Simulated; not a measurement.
# C2H4AlFO: results and run times by method

C2H4AlFO has 9 atoms, and is taken here as neutral and with spin multiplicity 1. A geometry optimisation at the r²SCAN/def2-SVP level (94 basis functions) needed 29 s, on 2 threads of an Arm Neoverse V1. Every run below took under a minute.

Neighbour distances at the start include: Al–O 1.84 Å, Al–C 1.94 to 1.96 Å, C–F 1.38 Å, C–O 1.32 Å. Geometry optimisations, run with an electronic-structure code. Settings: def2-SVP (94 functions).
- PBE-D4: 15 s on 2 threads of an Intel Xeon Platinum 8375C (Ice Lake); energy −495.42038 hartree, dipole 3.56 D
- r²SCAN: 29 s on 2 threads of an Arm Neoverse V1; energy −495.67149 hartree, dipole 3.93 D

No cost ratio is given, since the runs differ in hardware.

The r²SCAN run was launched with `dft run input.yaml --threads 2 --pin off --max-ram 3072MiB --backend cpu --events-out ev --progress --plain --runs-dir out`.

Times are wall-clock times, each measured once on a host shared with other jobs, which makes it rough. The times of the program are those of a development build of December 2026. Unless noted, its times include a search for a lower state from other starts. Results belong to these settings; their convergence is not shown here.
